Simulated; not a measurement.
# What HF and r²SCAN cost for C6H6ClNS

C6H6ClNS (SMILES Clc1scnc1C1CC1) has 15 atoms, and is taken here as neutral and with spin multiplicity 1. A run at the r²SCAN-D4/def2-SVP level (164 basis functions) took 3.6 s, on 4 threads of an Arm Neoverse V1. Every run below took under ten seconds.

Neighbour distances include: C–Cl 1.71 Å, C–S 1.73 to 1.74 Å, C–N 1.28 to 1.36 Å, C–C 1.37 to 1.51 Å. Single points, computed with an electronic-structure code. Hardware for each run: 4 threads of an Arm Neoverse V1.
- r²SCAN-D4 (def2-SVP, 164 functions; no search from other starts): 3.6 s; energy −1144.65949 hartree
- HF (STO-3G, 59 functions): 0.32 s; energy −1129.37139 hartree

No ratio is drawn from the two times, since the runs differ in settings.

The r²SCAN-D4/def2-SVP run was launched with `dft run input.yaml --threads 4 --pin off --max-ram 7830MiB --events-out events.jsonl --progress --plain --runs-dir runs`.

Times are wall-clock times, each measured once on a host shared with other jobs, which makes it rough. The program was a development build of December 2026, and later builds may differ in speed. Unless noted, its times include a search for a lower state from other starts. Results belong to these settings; their convergence is not shown here.
